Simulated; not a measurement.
# The cost of calculations on C4H9Cl3OSi

C4H9Cl3OSi has 18 atoms, and is taken here with a charge of +1 and with spin multiplicity 2. A run at the B2GP-PLYP/6-31++G** level (232 basis functions) took 67 s, on 4 threads of an AMD EPYC 7R13 (Zen 3). Every run below took under five minutes.

Neighbour distances include: Si–Cl 2.02 to 2.04 Å, Si–O 1.60 Å, C–O 1.44 Å, C–C 1.52 Å. Single point with forces, computed with an electronic-structure code. Settings: 6-31++G** (232 functions); unrestricted. B2GP-PLYP (25 frozen orbitals) took 67 s on 4 threads of an AMD EPYC 7R13 (Zen 3). Result: energy −1901.85201 hartree.

Another geometry was used too. Neighbour distances include: Si–Cl 1.98 to 2.04 Å, Si–O 1.59 Å, C–O 1.41 Å, C–C 1.49 to 1.59 Å. The geometry need not be a minimum. Single point, run with an electronic-structure code. Settings: def2-SVP (187 functions); unrestricted. ωB97 took 32 s on 4 threads of an AMD EPYC 7R13 (Zen 3). Result: energy −1902.23578 hartree.

The B2GP-PLYP/6-31++G** run was launched with `dft run in.yaml --threads 4 --pin off --events-out ev --progress --plain --max-ram 66560MiB --backend cpu`.

Times are wall-clock times, each measured once on a host shared with other jobs, which makes it rough. The program was a development build of December 2026, and later builds may differ in speed. Unless noted, its times include a search for a lower state from other starts. Results belong to these settings; their convergence is not shown here.
